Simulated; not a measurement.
TaO2 at 10 levels of theory: results, times and hardware

TaO2 has 3 atoms, and is taken here with a charge of −1 and with spin multiplicity 1. A run at the CCSD(T)/def2-TZVPPD level (139 basis functions) finished in 7.5 s, on 2 threads of an Arm Neoverse V2, building on an earlier run.

Neighbour distances: Ta–O 1.76 Å. Single points, computed with an electronic-structure code. Settings: no search from other starts; core potential; started from an earlier run. Hardware for each run: 2 threads of an Arm Neoverse V2.

Method      Basis                        Energy (hartree)  Correlation energy (hartree)  HOMO–LUMO gap (eV)  Wall time  Notes
PBE-D4      def2-TZVPD (123 functions)   −207.55179        –                             1.59                1.1 s
revPBE-D4   def2-TZVPD (123 functions)   −207.68958        –                             1.59                1.1 s
r²SCAN-D4   def2-TZVPD (123 functions)   −207.61014        –                             1.80                2.1 s
B3LYP-D4    def2-TZVPD (123 functions)   −207.68059        –                             2.77                1.5 s
LC-ωPBE     def2-TZVPD (123 functions)   −207.55416        –                             6.81                1.3 s
r²SCAN0-D4  def2-TZVPD (123 functions)   −207.51549        –                             3.23                2.3 s
B2PLYP      def2-TZVPD (123 functions)   −207.45035        –                             –                   2.2 s      2 frozen orbitals
MP2         def2-TZVPD (123 functions)   −207.12088        −0.87425                      –                   0.90 s     2 frozen orbitals
RPA@PBE     def2-TZVPD (123 functions)   −207.41804        −1.23119                      –                   2.3 s      2 frozen orbitals
CCSD(T)     def2-TZVPPD (139 functions)  −207.18275        −0.93046                      –                   7.5 s      2 frozen orbitals

No ratio to PBE-D4/def2-TZVPD is drawn for the higher levels, because of different settings or a start from an earlier run. The highest filled level lies above zero in at least one run, where the extra charge is then held only by the finite basis.

The CCSD(T)/def2-TZVPPD run was launched with:
    dft run in.yaml --threads 2 --pin off --events-out ev --progress --plain --max-ram 4352MiB

Each time is the wall time of a single run on a shared host, where other jobs can slow it. The times of the program are those of a development build of December 2026. The results hold for the settings shown, and need not be converged.
